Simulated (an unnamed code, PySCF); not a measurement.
# Timings for C3H2BrN3: r²SCAN and more

C3H2BrN3 (SMILES Brc1ccnnn1) has 9 atoms, and is taken here as neutral and with spin multiplicity 1.

Neighbour distances include: C–Br 1.89 Å, N–N 1.28 to 1.29 Å, C–N 1.32 to 1.33 Å, C–C 1.39 Å. Single points, run with the unnamed code. Each run used 2 threads of an Intel Xeon at 2.7 GHz.

| Method | Basis | Energy (hartree) | Wall time | Notes |
| --- | --- | --- | --- | --- |
| r²SCAN-D4 | def2-SVP (126 functions) | −2853.16631 | 2.9 s | no search from other starts |
| HF | STO-3G (50 functions) | −2819.16936 | 0.79 s |  |

No cost ratio is given, since the runs differ in settings.

Neighbour distances include: C–Br 1.89 Å, N–N 1.28 to 1.29 Å, C–N 1.32 to 1.33 Å, C–C 1.39 Å. NMR calculation with field gradients and fields on a grid, run with PySCF 2.14.0 (with in-house routines). Settings: pcSseg-1 (153 functions); density fitting; PBE0. Result: mean C shielding 33.8 ppm, mean H shielding 23.45 ppm, HOMO–LUMO gap 5.25 eV.

The r²SCAN-D4/def2-SVP run was launched with `dft run input.yaml --threads 2 --pin off --max-ram 4350MiB --events-out events.jsonl --progress --plain --runs-dir runs`.

Each time is the wall time of a single run on a host shared with other jobs, which makes it rough. The unnamed code was a development build of December 2026, and later builds may differ in speed. Unless noted, its times include a search for a lower state from other starts. Results belong to these settings; their convergence is not shown here.
